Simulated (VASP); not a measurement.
ScTe2: results and run times by method

The system is a crystal of composition ScTe2. A run at the r²SCAN level (3 atoms, 8×8×8 k mesh) finished in 7.1 min in VASP, with 1 MPI rank on an Intel Xeon Platinum 8259CL (Cascade Lake).

Cell: 3 atoms, space group Fm-3m, edges of 5.039 Å, angles of 60°, 30.15 Å³ per atom. Single points, run with VASP 6.6.1. Settings: plane waves to 520 eV with PAW (Sc_sv, Te); an 8×8×8 k mesh; no spin polarisation. Each run used 1 MPI rank on an Intel Xeon Platinum 8259CL (Cascade Lake).

Method  Gap (eV)  Pressure (GPa)  Wall time
LDA     none      −3.8            1.8 min
PBE     none      0.0             2.7 min
r²SCAN  none      −0.2            7.1 min

On like hardware and at like settings, r²SCAN took about 2.6 times as long as PBE. The time of r²SCAN includes a first step with PBE, which took 87 s.

Each step of the r²SCAN run was launched with:
    mpirun -np 1 vasp_std > vasp.out

Each time is the wall time of a single run on a host shared with other jobs, which makes it rough. Results belong to these settings; their convergence is not shown here.
